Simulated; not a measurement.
Timings for TlAsS2: PBEsol and r²SCAN

The system is a periodic cell of composition TlAsS2. A run at the r²SCAN level (32 atoms, 6×4×4 k mesh) took 34 min, on 8 threads of an AMD EPYC (Zen 3).

Cell: 32 atoms, space group P2_1/c, edges of 6.045, 11.250 and 12.136 Å, angles of 90°, 104.7° and 90°, 24.95 Å³ per atom. Single points, computed with an electronic-structure code. Settings: a 6×4×4 k mesh; no spin polarisation. Each run used 8 threads of an AMD EPYC (Zen 3).

Method  Basis        Gap (eV)  Pressure (GPa)  Largest force (eV/Å)  Wall time  Notes
PBEsol  PAW, 420 eV  1.34      –               –                     3.7 min    started from an earlier run; also analysis of states
r²SCAN  PAW, 500 eV  1.62      1.4             0.315                 34 min     also forces, stress, bands on a path, DOS, populations and fields on a grid

No cost ratio is given, since the runs differ in settings.

The r²SCAN run was launched with:
    dft run input.yaml --threads 8 --pin off --max-ram 22528MiB --backend cpu --events-out ev --progress --plain --runs-dir out

Times are wall-clock times, each measured once on a host shared with other jobs, which makes it rough. The program was a development build of December 2026, and later builds may differ in speed. Gaps are read on the k mesh, which can miss the band edges. The results hold for the settings shown, and need not be converged.
